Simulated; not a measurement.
# What BLYP and r²SCAN cost for GdBr

The system is a crystal of composition GdBr. A relaxation at fixed volume at the r²SCAN+U level (4 atoms, 8×8×4 k mesh) finished in 44 s, on 4 threads of an Intel Xeon Platinum 8488C (Sapphire Rapids), building on an earlier run.

Starting cell: 4 atoms, space group P-3m1, edges of 3.844, 3.844 and 10.179 Å, angles of 90°, 90° and 120°, 32.57 Å³ per atom. Relaxations at fixed volume, run with an electronic-structure code. Further output: populations. Settings: an 8×8×4 k mesh; spin-polarised; started from an earlier run. Each one ran with 4 threads of an Intel Xeon Platinum 8488C (Sapphire Rapids).

| Method | Basis | Gap (eV) | Net moment (μB) | Wall time | Notes |
| --- | --- | --- | --- | --- | --- |
| BLYP-D3(BJ)+U | PAW, 420 eV | none | 15.63 | 26 s | U = 6 eV on Gd |
| revPBE+U | PAW, 420 eV | none | 15.99 | 16 s | U = 6 eV on Gd |
| r²SCAN+U | PAW, 500 eV | none | 16.00 | 44 s | U = 4 eV on Gd |

No ratio to BLYP-D3(BJ)+U is drawn for r²SCAN+U, since the runs differ in settings.

The r²SCAN+U run was launched with `dft run input.yaml --threads 4 --pin off --max-ram 6144MiB --backend cpu --events-out ev --progress --plain --runs-dir out`.

Each time is the wall time of a single run on a host shared with other jobs, which makes it rough. The times of the program are those of a development build of December 2026. The results hold for the settings shown, and need not be converged.
